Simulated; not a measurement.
# How long does HSE06 take for B32N31F?

The system is a supercell of composition B32N31F with a charge of +1 per cell. A run at the HSE06 level (64 atoms, 1×1×1 shifted k mesh) finished in 19 s, on one NVIDIA H100 GPU and 4 threads of an AMD EPYC 7R13 (Zen 3). Every run below took under a minute.

Cell: 64 atoms, edges of 7.212 Å, angles of 90°, 5.86 Å³ per atom. Single points with forces, populations and analysis of states, computed with an electronic-structure code. Settings: a 1×1×1 shifted k mesh; spin-polarised; symmetry off. Hardware for each run: one NVIDIA H100 GPU and 4 threads of an AMD EPYC 7R13 (Zen 3).

| Method | Basis | Gap (eV) | Largest force (eV/Å) | Net moment (μB) | Wall time | Notes |
| --- | --- | --- | --- | --- | --- | --- |
| r²SCAN | PAW, 500 eV | 0.67 | 0.194 | 1.00 | 5.9 s | also fields on a grid |
| HSE06 | PAW, 420 eV | 1.08 | 0.261 | 1.00 | 19 s |  |

No cost ratio is given, since the runs differ in settings. At one k point in this cell, the results of HSE06 may be off.

The HSE06 run was launched with `dft run in.yaml --threads 4 --pin off --max-ram 42750MiB --runs-dir r --events-out ev --progress --plain --backend cuda --devices 0, --max-vram 37GiB`.

Times are wall-clock times, each measured once on a shared host, where other jobs can slow it. Other jobs may have used the GPU too. The times of the program are those of a development build of December 2026. With spin, its times can include a search for a lower state. Gaps lie between the cell's highest filled and lowest empty level on the k mesh. The 1×1×1 mesh is coarse, and a denser one would cost more. Results belong to these settings; their convergence is not shown here.
